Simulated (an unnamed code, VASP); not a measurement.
# NaAsF6 at 2 levels of theory: results, times and hardware

The system is a crystal of composition NaAsF6. A relaxation of cell and atoms at the r²SCAN+rVV10 level (8 atoms, 6×6×6 k mesh) took 91 min in VASP, with 1 MPI rank on an AMD EPYC (Zen 5).

Starting cell: 8 atoms, space group R-3m, edges of 4.802 Å, angles of 100.5°, 13.04 Å³ per atom. Relaxation of cell and atoms, computed with VASP 6.6.1. Settings: plane waves to 660 eV with PAW (As, F, Na_pv); a 6×6×6 k mesh; no spin polarisation. r²SCAN+rVV10 took 91 min with 1 MPI rank on an AMD EPYC (Zen 5). Result: relaxed volume 11.74 Å³/atom, gap 5.80 eV.

The time of r²SCAN+rVV10 includes a first relaxation with PBE, which took 8.2 min.

Starting cell: 8 atoms, space group P1, edges of 4.777, 4.782 and 4.768 Å, angles of 99.3°, 101.9° and 100.8°, 12.80 Å³ per atom. Relaxation of cell and atoms, run with the unnamed code. Settings: plane waves to 420 eV with PAW; a 4×4×4 k mesh; no spin polarisation; PBEsol. Result: relaxed volume 14.01 Å³/atom, gap 5.48 eV.

Each step of the r²SCAN+rVV10 run was launched with `mpirun -np 1 vasp_std > vasp.out`.

Times are wall-clock times, each measured once on a host shared with other jobs, which makes it rough. Gaps are read on the k mesh, which can miss the band edges. Results belong to these settings; their convergence is not shown here.
